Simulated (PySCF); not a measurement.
# C11H8S at 2 levels of theory: results, times and hardware

C11H8S (SMILES C#Cc1cc2c(C)cccc2s1) has 20 atoms, and is taken here as neutral and with spin multiplicity 1. A run at the B3LYP/def2-SVP level (212 basis functions) finished in 35 s in PySCF, on 1 thread of an Arm Neoverse N1.

Neighbour distances: C–S 1.74 to 1.76 Å, C–C 1.20 to 1.50 Å, C–H 1.05 to 1.09 Å. NMR calculation, run with PySCF 2.14.0 (with in-house routines). Settings: pcSseg-1 (251 functions); density fitting; continuum solvent, dimethylsulfoxide. WP04 took 97 s on 1 thread of an Arm Neoverse N1. Result: mean C shielding 58.3 ppm, mean H shielding 26.68 ppm, HOMO–LUMO gap 3.98 eV.

The geometry is the same as above. Single point, run with PySCF 2.14.0 (with in-house routines). Settings: def2-SVP (212 functions); density fitting; continuum solvent, dimethylsulfoxide. B3LYP took 35 s on 1 thread of an Arm Neoverse N1. Result: energy −821.71168 hartree, HOMO–LUMO gap 4.50 eV, dipole 1.62 D.

Times are wall-clock times, each measured once on a host shared with other jobs, which makes it rough. The results hold for the settings shown, and need not be converged.
